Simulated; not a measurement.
# H3SeSO: results and run times by method

H3SeSO has 6 atoms, and is taken here with a charge of +1 and with spin multiplicity 1. A run at the CCSD(T)/def2-TZVPP level (163 basis functions) finished in 65 s, on 2 threads of an Arm Neoverse V1. Every run below took under five minutes.

Neighbour distances: Se–S 2.02 Å, Se–H 1.79 Å, O–H 0.97 to 1.21 Å. Single points, computed with an electronic-structure code. Settings: def2-TZVPP (163 functions). Hardware for each run: 2 threads of an Arm Neoverse V1.

| Method | Energy (hartree) | Correlation energy (hartree) | HOMO–LUMO gap (eV) | Wall time | Notes |
| --- | --- | --- | --- | --- | --- |
| PBE-D4 | −2875.90100 | – | – | 2.8 s |  |
| r²SCAN-D4 | −2876.42168 | – | – | 7.0 s |  |
| B3LYP-D4 | −2876.55945 | – | – | 4.2 s |  |
| PBE0-D4 | −2875.99647 | – | 2.01 | 4.3 s |  |
| ωB97M-V | −2876.30850 | – | – | 28 s |  |
| CCSD(T) | −2874.46587 | −0.76021 | – | 65 s | 15 frozen orbitals |

At the same numerical settings on the same kind of machine, r²SCAN-D4 took about 2.5 times as long as PBE-D4, ωB97M-V about 10 times and CCSD(T) about 24 times.

The CCSD(T) run was launched with `dft run in.yaml --threads 2 --pin off --events-out ev --progress --plain --max-ram 4352MiB`.

Each time is the wall time of a single run on a shared host, where other jobs can slow it. The times of the program are those of a development build of December 2026. Unless noted, its times include a search for a lower state from other starts. The results hold for the settings shown, and need not be converged.
